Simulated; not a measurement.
# How long does CCSD(T) take for CH5Be?

CH5Be (SMILES [BeH2-][CH3]) has 7 atoms, and is taken here with a charge of −1 and with spin multiplicity 3, which need not be its ground state. A run at the CCSD(T)/def2-TZVPPD level (144 basis functions) finished in 32 s, on 2 threads of an Arm Neoverse V2.

Neighbour distances: Be–C 1.76 Å, C–H 1.10 Å, Be–H 1.55 Å. Single points, run with an electronic-structure code. Settings: unrestricted. Each run used 2 threads of an Arm Neoverse V2.

| Method | Basis | Energy (hartree) | Correlation energy (hartree) | Wall time | Notes |
| --- | --- | --- | --- | --- | --- |
| PBE0 | def2-TZVPD (104 functions) | −55.68942 | – | 1.6 s | also forces |
| CCSD(T) | def2-TZVPPD (144 functions) | −55.64460 | −0.33385 | 32 s | 1 frozen orbital |

No ratio is drawn from the two times, since the runs differ in settings. The highest filled level lies above zero in at least one run, where the extra charge is then held only by the finite basis.

The CCSD(T)/def2-TZVPPD run was launched with `dft run input.yaml --threads 2 --pin off --max-ram 4350MiB --events-out events.jsonl --progress --plain --runs-dir runs`.

Each time is the wall time of a single run on a host shared with other jobs, which makes it rough. The program was a development build of December 2026, and later builds may differ in speed. Unless noted, its times include a search for a lower state from other starts. The results hold for the settings shown, and need not be converged.
